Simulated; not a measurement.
# Si15C15O at 3 levels of theory: results, times and hardware

The system is a supercell of composition Si15C15O. A run at the HSE06 level (31 atoms, 1×1×1 shifted k mesh) took 25 s, on 8 threads of an Arm Neoverse V2, building on an earlier run. Every run below took under a minute.

Cell: 31 atoms, edges of 7.586 Å, angles of 109.5°, 10.84 Å³ per atom. Single points with forces, run with an electronic-structure code. Settings: a 1×1×1 shifted k mesh; spin-polarised; total moment held. Hardware for each run: 8 threads of an Arm Neoverse V2.

| Method | Basis | Gap (eV) | Largest force (eV/Å) | Net moment (μB) | Wall time | Notes |
| --- | --- | --- | --- | --- | --- | --- |
| PBE | PAW (an earlier set), 550 eV | 0.95 | 0.003 | 2.00 | 4.1 s |  |
| r²SCAN | PAW (an earlier set), 500 eV | 1.55 | 0.171 | 2.00 | 7.0 s |  |
| HSE06 | PAW (an earlier set), 420 eV | 2.10 | 0.244 | 2.00 | 25 s | started from an earlier run; also populations, field gradients and analysis of states |

No ratio to PBE is drawn for r²SCAN or HSE06, since the runs differ in settings. At one k point in this cell, the results of HSE06 may be off.

The HSE06 run was launched with `dft run input.yaml --threads 8 --pin off --max-ram 19783MiB --backend cpu --events-out ev --progress --plain --runs-dir out`.

Times are wall-clock times, each measured once on a host shared with other jobs, which makes it rough. The program was a development build of December 2026, and later builds may differ in speed. With spin, its times can include a search for a lower state. Gaps lie between the cell's highest filled and lowest empty level on the k mesh. The 1×1×1 mesh is coarse, and a denser one would cost more. Results belong to these settings; their convergence is not shown here.
